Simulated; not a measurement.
# How long does CCSD(T) take for C3H7F3O2Si?

C3H7F3O2Si (SMILES CCOCO[Si](F)(F)F) has 16 atoms, and is taken here as neutral and with spin multiplicity 1. A run at the CCSD(T)/def2-SVP level (165 basis functions) needed 1.9 min, on 4 threads of an Arm Neoverse V1. Every run below took under five minutes.

Neighbour distances include: Si–F 1.59 to 1.60 Å, Si–O 1.61 Å, C–O 1.37 to 1.42 Å, C–C 1.51 Å. Single points, computed with an electronic-structure code. Each run used 4 threads of an Arm Neoverse V1.

| Method | Basis | Energy (hartree) | Correlation energy (hartree) | HOMO–LUMO gap (eV) | Dipole (D) | Wall time | Notes |
| --- | --- | --- | --- | --- | --- | --- | --- |
| PBE0 | def2-SVPD (255 functions) | −857.03798 | – | 8.49 | 2.05 | 12 s | also forces |
| MP2 | def2-TZVPP (388 functions) | −857.01866 | −1.84135 | – | – | 17 s | 13 frozen orbitals |
| CCSD(T) | def2-SVP (165 functions) | −855.86457 | −1.51293 | – | – | 1.9 min | 13 frozen orbitals |

No ratio to PBE0/def2-SVPD is drawn for MP2/def2-TZVPP or CCSD(T)/def2-SVP, since the runs differ in settings.

Another geometry was used too. Neighbour distances include: Si–F 1.57 to 1.58 Å, Si–O 1.58 Å, C–O 1.36 to 1.43 Å, C–C 1.52 Å. Single point, computed with an electronic-structure code. Settings: def2-SVP (165 functions); no search from other starts. r²SCAN-D4 took 2.4 s on 4 threads of an Arm Neoverse V1. Result: energy −857.39903 hartree.

The CCSD(T)/def2-SVP run was launched with `dft run input.yaml --threads 4 --pin off --max-ram 7830MiB --events-out events.jsonl --progress --plain --runs-dir runs`.

Each time is the wall time of a single run on a host shared with other jobs, which makes it rough. The times of the program are those of a development build of December 2026. Unless noted, its times include a search for a lower state from other starts. The results hold for the settings shown, and need not be converged.
